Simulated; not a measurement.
[The picture that belongs here is missing.]

Figure 1: SrBr₂. Isosurface of the valence pseudo-density at 0.2 e/Å³ (purple), seen at an oblique angle. Sticks mark near contacts.

Space group Fm-3m; started from the fluorite prototype.

Level of theory: DFT, r2SCANh, plane waves, PAW.

```cif
data_structure
_symmetry_space_group_name_H-M 'P 1'
_symmetry_Int_Tables_number 1
_cell_length_a 7.4051
_cell_length_b 7.4051
_cell_length_c 7.4051
_cell_angle_alpha 90.000
_cell_angle_beta 90.000
_cell_angle_gamma 90.000
_cell_volume 406.07
loop_
_atom_site_label
_atom_site_type_symbol
_atom_site_fract_x
_atom_site_fract_y
_atom_site_fract_z
_atom_site_occupancy
Sr1 Sr 0.00000 0.00000 0.00000 1
Sr2 Sr 0.50000 0.50000 0.00000 1
Sr3 Sr 0.50000 0.00000 0.50000 1
Sr4 Sr 0.00000 0.50000 0.50000 1
Br1 Br 0.25000 0.25000 0.25000 1
Br2 Br 0.75000 0.75000 0.25000 1
Br3 Br 0.75000 0.25000 0.75000 1
Br4 Br 0.25000 0.75000 0.75000 1
Br5 Br 0.75000 0.25000 0.25000 1
Br6 Br 0.25000 0.75000 0.25000 1
Br7 Br 0.25000 0.25000 0.75000 1
Br8 Br 0.75000 0.75000 0.75000 1
```

Which contacts does the surface bridge?

At this value the density breaks into separate islands; it holds about 80 % of the electrons treated as valence (semicore included). It bridges none of the near contacts. It is pinched off along the Sr–Br (3.21 Å) contacts. On the grid the lowest density along these lines, outside the cores, is 0.11 e/Å³ (Sr–Br, 3.21 Å).

The r2SCANh single point behind this (3 atoms in its input) took 31 s of wall time on 2 threads (processor not recorded). The program was a development build.
